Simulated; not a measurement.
# How long does r²SCAN take for C3H3KO?

C3H3KO (SMILES O=CC=[CH][K]) has 8 atoms, and is taken here as neutral and with spin multiplicity 1. A run at the r²SCAN-D4/def2-SVP level (95 basis functions) took 2.8 s, on 2 threads of an Intel Xeon at 2.5 GHz (Skylake/Cascade Lake). Every run below took under ten seconds.

Neighbour distances: K–C 2.63 Å, C–O 1.21 Å, C–C 1.34 to 1.46 Å, C–H 1.09 to 1.12 Å. Single points, run with an electronic-structure code. Each one ran with 2 threads of an Intel Xeon at 2.5 GHz (Skylake/Cascade Lake).

| Method | Basis | Energy (hartree) | HOMO–LUMO gap (eV) | Wall time | Notes |
| --- | --- | --- | --- | --- | --- |
| r²SCAN-D4 | def2-SVP (95 functions) | −790.83787 | 2.27 | 2.8 s | no search from other starts |
| HF | STO-3G (36 functions) | −780.76515 | – | 0.46 s |  |

No ratio is drawn from the two times, since the runs differ in settings.

The r²SCAN-D4/def2-SVP run was launched with `dft run input.yaml --threads 2 --pin off --max-ram 4350MiB --events-out events.jsonl --progress --plain --runs-dir runs`.

Times are wall-clock times, each measured once on a shared host, where other jobs can slow it. The program was a development build of December 2026, and later builds may differ in speed. Unless noted, its times include a search for a lower state from other starts. Results belong to these settings; their convergence is not shown here.
